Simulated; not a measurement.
# Timings for SiN2HF3: HF and r²SCAN

SiN2HF3 (SMILES [N-]=[NH+][Si](F)(F)F) has 7 atoms, and is taken here as neutral and with spin multiplicity 1. A run at the r²SCAN-D4/def2-SVP level (93 basis functions) needed 1.7 s, on 1 thread of an Intel Xeon 6975P-C (Granite Rapids). Every run below took under ten seconds.

Neighbour distances: Si–F 1.57 to 1.58 Å, Si–N 1.77 Å, N–N 1.22 Å, N–H 1.06 Å. Single points, computed with an electronic-structure code. Each run used 1 thread of an Intel Xeon 6975P-C (Granite Rapids).
- r²SCAN-D4 (def2-SVP, 93 functions; no search from other starts): 1.7 s; energy −698.60314 hartree, HOMO–LUMO gap 1.66 eV
- HF (STO-3G, 35 functions): 0.28 s; energy −687.77747 hartree

No cost ratio is given, since the runs differ in settings.

The r²SCAN-D4/def2-SVP run was launched with `dft run input.yaml --threads 1 --pin off --max-ram 2610MiB --events-out events.jsonl --progress --plain --runs-dir runs`.

Each time is the wall time of a single run on a shared host, where other jobs can slow it. The program was a development build of December 2026, and later builds may differ in speed. Unless noted, its times include a search for a lower state from other starts. Results belong to these settings; their convergence is not shown here.
